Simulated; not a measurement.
# Timings for C3H3FOSe: PBE, CCSD(T) and more

C3H3FOSe (SMILES FC([SeH])=C1CO1) has 9 atoms, and is taken here as neutral and with spin multiplicity 1. A run at the CCSD(T)/def2-TZVPP level (245 basis functions) finished in 3.8 min, on 4 threads of an AMD EPYC 7B13 (Zen 3).

Neighbour distances include: C–Se 1.88 Å, C–F 1.34 Å, C–O 1.34 to 1.47 Å, C–C 1.32 to 1.42 Å. Single points, run with an electronic-structure code. Each one ran with 4 threads of an AMD EPYC 7B13 (Zen 3).

| Method | Basis | Energy (hartree) | Correlation energy (hartree) | HOMO–LUMO gap (eV) | Dipole (D) | Wall time | Notes |
| --- | --- | --- | --- | --- | --- | --- | --- |
| PBE-D4 | def2-TZVPP (245 functions) | −2692.10295 | – | 4.55 | 2.50 | 2.5 s | also forces |
| r²SCAN-D4 | def2-TZVPP (245 functions) | −2692.61277 | – | 5.01 | 2.62 | 4.8 s | also forces |
| B3LYP-D4 | def2-TZVPP (245 functions) | −2692.81190 | – | 6.20 | 2.76 | 4.7 s | also forces |
| PBE0-D4 | def2-TZVPP (245 functions) | −2692.17658 | – | 6.68 | – | 2.9 s |  |
| ωB97X-V | def2-TZVPP (245 functions) | −2692.45103 | – | 11.09 | – | 7.5 s |  |
| B2PLYP | def2-TZVPP (245 functions) | −2692.18187 | – | – | – | 6.5 s | 14 frozen orbitals |
| MP2 | def2-QZVPP (464 functions) | −2691.16214 | −1.59927 | – | – | 24 s | 14 frozen orbitals |
| CCSD(T) | def2-TZVPP (245 functions) | −2690.79617 | −1.29353 | – | – | 3.8 min | 14 frozen orbitals |

With matching settings and hardware, r²SCAN-D4/def2-TZVPP took about 1.9 times as long as PBE-D4/def2-TZVPP, and B3LYP-D4/def2-TZVPP about 1.9 times. No ratio to PBE-D4/def2-TZVPP is drawn for the other higher levels, since the runs differ in settings.

The CCSD(T)/def2-TZVPP run was launched with `dft run in.yaml --threads 4 --pin off --events-out ev --progress --plain --max-ram 10444MiB`.

Each time is the wall time of a single run on a shared host, where other jobs can slow it. The program was a development build of December 2026, and later builds may differ in speed. Unless noted, its times include a search for a lower state from other starts. Results belong to these settings; their convergence is not shown here.
